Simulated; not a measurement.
# How long does CCSD(T) take for BGe2SiH9?

BGe2SiH9 (SMILES [BH2][GeH2][SiH2][GeH3]) has 13 atoms, and is taken here as neutral and with spin multiplicity 1. A run at the CCSD(T)/def2-SVP level (141 basis functions) needed 91 s, on 2 threads of an AMD EPYC (Zen 3). Every run below took under five minutes.

Neighbour distances include: Ge–Si 2.40 to 2.42 Å, B–Ge 2.03 Å, Ge–H 1.55 Å, Si–H 1.51 Å. Single points, computed with an electronic-structure code. Hardware for each run: 2 threads of an AMD EPYC (Zen 3).
- MP2 (def2-TZVPP, 295 functions; 24 frozen orbitals): 33 s; energy −4470.32981 hartree, correlation energy −0.75685 hartree
- CCSD(T) (def2-SVP, 141 functions; 24 frozen orbitals): 91 s; energy −4469.64741 hartree, correlation energy −0.73307 hartree

No cost ratio is given, since the runs differ in settings.

Another geometry was used too. Neighbour distances include: Ge–Si 2.34 to 2.35 Å, B–Ge 1.99 Å, Ge–H 1.50 to 1.51 Å, Si–H 1.47 Å. Single point, computed with an electronic-structure code. Settings: def2-SVP (141 functions); no search from other starts. r²SCAN-D4 took 5.7 s on 2 threads of an AMD EPYC (Zen 3). Result: energy −4473.01760 hartree, HOMO–LUMO gap 4.13 eV.

The CCSD(T)/def2-SVP run was launched with `dft run input.yaml --threads 2 --pin off --max-ram 5220MiB --events-out events.jsonl --progress --plain --runs-dir runs`.

Times are wall-clock times, each measured once on a host shared with other jobs, which makes it rough. The times of the program are those of a development build of December 2026. Unless noted, its times include a search for a lower state from other starts. The results hold for the settings shown, and need not be converged.
